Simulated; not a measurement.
# Si17H25 at 3 levels of theory: results, times and hardware

Si17H25 has 42 atoms, and is taken here with a charge of −1 and with spin multiplicity 1. A run at the PBE0-D4/def2-TZVP level (779 basis functions) took 6.0 s, on one NVIDIA H100 GPU and 2 threads of an AMD EPYC 7R13 (Zen 3). Every run below took under ten seconds.

Neighbour distances: Si–Si 2.35 to 2.41 Å, Si–H 1.51 to 1.52 Å. No bond of normal length joins Si17H24 and H, which come within 1.84 Å. Single points, run with an electronic-structure code. Settings: def2-TZVP (779 functions); no search from other starts; density fitting. Each run used one NVIDIA H100 GPU and 2 threads of an AMD EPYC 7R13 (Zen 3).

| Method | Energy (hartree) | HOMO–LUMO gap (eV) | Wall time | Notes |
| --- | --- | --- | --- | --- |
| PBE-D4 | −4934.30230 | 1.98 | 4.9 s | started from an earlier run |
| revPBE-D4 | −4935.93718 | 2.02 | 4.4 s | started from an earlier run |
| PBE0-D4 | −4934.78850 | 3.39 | 6.0 s |  |

No ratio to PBE-D4 is drawn for PBE0-D4, since the runs differ in settings.

The PBE0-D4 run was launched with `dft run in.yaml --threads 2 --pin off --events-out ev --progress --plain --max-ram 32768MiB --backend cuda --devices 0, --max-vram 18GiB`.

Each time is the wall time of a single run on a shared host, where other jobs can slow it. Other jobs may have used the GPU too. The times of the program are those of a development build of December 2026. The results hold for the settings shown, and need not be converged.
